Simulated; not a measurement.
# The cost of calculations on Si7CO16

The system is a supercell of composition Si7CO16. A run at the HSE06 level (24 atoms, 1×1×1 shifted k mesh) finished in 11 s, on 8 threads of an Arm Neoverse V2, building on an earlier run. Every run below took under a minute.

Cell: 24 atoms, edges of 8.726, 8.726 and 7.186 Å, angles of 65.7°, 65.7° and 48.6°, 15.27 Å³ per atom. Single points with forces, computed with an electronic-structure code. Settings: a 1×1×1 shifted k mesh; no spin polarisation. Each one ran with 8 threads of an Arm Neoverse V2.
- PBE (plane waves to 550 eV with PAW (an earlier set)): 2.1 s; gap 5.78 eV, largest force 0.020 eV/Å
- r²SCAN (plane waves to 500 eV with PAW (an earlier set)): 3.0 s; gap 6.41 eV, largest force 0.269 eV/Å
- HSE06 (plane waves to 420 eV with PAW (an earlier set); started from an earlier run; also populations and analysis of states): 11 s; gap 7.61 eV, largest force 0.484 eV/Å

No ratio to PBE is drawn for r²SCAN or HSE06, since the runs differ in settings.

The HSE06 run was launched with `dft run input.yaml --threads 8 --pin off --max-ram 19783MiB --backend cpu --events-out ev --progress --plain --runs-dir out`.

Times are wall-clock times, each measured once on a shared host, where other jobs can slow it. The program was a development build of December 2026, and later builds may differ in speed. Gaps lie between the cell's highest filled and lowest empty level on the k mesh. The 1×1×1 mesh is coarse, and a denser one would cost more. The results hold for the settings shown, and need not be converged.
